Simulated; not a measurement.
# What HF and r²SCAN cost for AlSnH4OCl

AlSnH4OCl (SMILES [Cl][AlH][OH+][SnH2]) has 8 atoms, and is taken here with a charge of +1 and with spin multiplicity 2. A run at the r²SCAN-D4/def2-SVP level (96 basis functions) finished in 3.6 s, on 2 threads of an Intel Xeon Platinum 8259CL (Cascade Lake). Every run below took under ten seconds.

Neighbour distances include: Sn–O 2.46 Å, Al–Cl 2.01 Å, Al–O 1.75 Å, Sn–H 2.05 to 2.07 Å. Single points, computed with an electronic-structure code. Settings: unrestricted. Each one ran with 2 threads of an Intel Xeon Platinum 8259CL (Cascade Lake).

| Method | Basis | Energy (hartree) | Wall time | Notes |
| --- | --- | --- | --- | --- |
| r²SCAN-D4 | def2-SVP (96 functions) | −994.02063 | 3.6 s | no search from other starts; core potential |
| HF | STO-3G (54 functions) | −6732.90741 | 6.3 s |  |

No cost ratio is given, since the runs differ in settings. ⟨S²⟩ of the unrestricted determinant reaches 1.00, against 0.75 for a pure spin state.

The r²SCAN-D4/def2-SVP run was launched with `dft run input.yaml --threads 2 --pin off --max-ram 4350MiB --events-out events.jsonl --progress --plain --runs-dir runs`.

Each time is the wall time of a single run on a host shared with other jobs, which makes it rough. The times of the program are those of a development build of December 2026. Unless noted, its times include a search for a lower state from other starts. The results hold for the settings shown, and need not be converged.
